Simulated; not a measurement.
# Timings for Ag2F: PBE, CCSD(T) and more

Ag2F has 3 atoms, and is taken here as neutral and with spin multiplicity 2. A run at the CCSD(T)/def2-TZVP level (111 basis functions) finished in 35 s, on 4 threads of an Arm Neoverse V1, building on an earlier run.

Neighbour distances: Ag–Ag 2.65 Å, Ag–F 2.00 Å. Single points, run with an electronic-structure code. Settings: def2-TZVP (111 functions); unrestricted; no search from other starts; core potential; started from an earlier run. Each one ran with 4 threads of an Arm Neoverse V1.

| Method | Energy (hartree) | Correlation energy (hartree) | Dipole (D) | Wall time | Notes |
| --- | --- | --- | --- | --- | --- |
| PBE-D4 | −393.80075 | – | 5.68 | 1.5 s | also forces |
| r²SCAN-D4 | −393.91974 | – | – | 3.5 s |  |
| CAM-B3LYP-D4 | −393.77083 | – | – | 2.2 s |  |
| PBE0-D4 | −393.75200 | – | – | 1.9 s |  |
| r²SCANh-D4 | −393.87854 | – | – | 3.6 s |  |
| CCSD(T) | −392.88270 | −1.17344 | – | 35 s | 1 frozen orbital |

No ratio to PBE-D4 is drawn for the higher levels, since the runs differ in settings.

The CCSD(T) run was launched with `dft run in.yaml --threads 4 --pin off --events-out ev --progress --plain --max-ram 3916MiB`.

Times are wall-clock times, each measured once on a shared host, where other jobs can slow it. The program was a development build of December 2026, and later builds may differ in speed. Results belong to these settings; their convergence is not shown here.
